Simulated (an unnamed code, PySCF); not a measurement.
# C7H7N at 3 levels of theory: results, times and hardware

C7H7N (SMILES C=C=Cn1cccc1) has 15 atoms, and is taken here as neutral and with spin multiplicity 1.

Neighbour distances: C–N 1.36 to 1.39 Å, C–C 1.29 to 1.41 Å, C–H 1.07 to 1.08 Å. Single points, computed with the unnamed code. Each one ran with 4 threads of an Arm Neoverse V1.

| Method | Basis | Energy (hartree) | Wall time | Notes |
| --- | --- | --- | --- | --- |
| r²SCAN-D4 | def2-SVP (147 functions) | −325.19789 | 2.1 s | no search from other starts |
| HF | STO-3G (47 functions) | −319.50851 | 0.20 s |  |

No ratio is drawn from the two times, since the runs differ in settings.

Neighbour distances: C–N 1.36 to 1.39 Å, C–C 1.29 to 1.41 Å, C–H 1.07 to 1.08 Å. TDDFT calculation with polarisability, run with PySCF 2.14.0 (with in-house routines). Settings: Sadlej pVTZ (255 functions); density fitting; PBE0 (6 singlets). Result: lowest singlet excitation 4.54 eV, HOMO–LUMO gap 5.84 eV.

The r²SCAN-D4/def2-SVP run was launched with `dft run input.yaml --threads 4 --pin off --max-ram 7830MiB --events-out events.jsonl --progress --plain --runs-dir runs`.

Times are wall-clock times, each measured once on a host shared with other jobs, which makes it rough. The times of the unnamed code are those of a development build of December 2026. Unless noted, its times include a search for a lower state from other starts. The results hold for the settings shown, and need not be converged.
